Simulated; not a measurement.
# Si47C48H at 3 levels of theory: results, times and hardware

The system is a supercell of composition Si47C48H with a charge of −1 per cell. A run at the HSE06 level (96 atoms, 1×1×1 shifted k mesh) needed 57 s, on one NVIDIA H100 GPU and 4 threads of an AMD EPYC 7R13 (Zen 3), building on an earlier run. Every run below took under a minute.

Cell: 96 atoms, edges of 10.718, 10.718 and 10.129 Å, angles of 90°, 90° and 120°, 10.50 Å³ per atom. Single points with forces, computed with an electronic-structure code. Settings: a 1×1×1 shifted k mesh; spin-polarised; total moment held. Each one ran with one NVIDIA H100 GPU and 4 threads of an AMD EPYC 7R13 (Zen 3).
- PBE (plane waves to 420 eV with PAW (an earlier set); started from an earlier run): 4.0 s; gap 0.78 eV, largest force 0.011 eV/Å, net moment 2.00 μB
- r²SCAN (plane waves to 500 eV with PAW (an earlier set)): 8.9 s; gap 1.06 eV, largest force 0.253 eV/Å, net moment 2.00 μB
- HSE06 (plane waves to 420 eV with PAW (an earlier set); started from an earlier run; also populations, field gradients and analysis of states): 57 s; largest force 0.244 eV/Å

No ratio to PBE is drawn for r²SCAN or HSE06, since the runs differ in settings. At one k point in this cell, the results of HSE06 may be off.

Each time is the wall time of a single run on a host shared with other jobs, which makes it rough. Other jobs may have used the GPU too. The times of the program are those of a development build of December 2026. With spin, its times can include a search for a lower state. Gaps lie between the cell's highest filled and lowest empty level on the k mesh. Results belong to these settings; their convergence is not shown here.
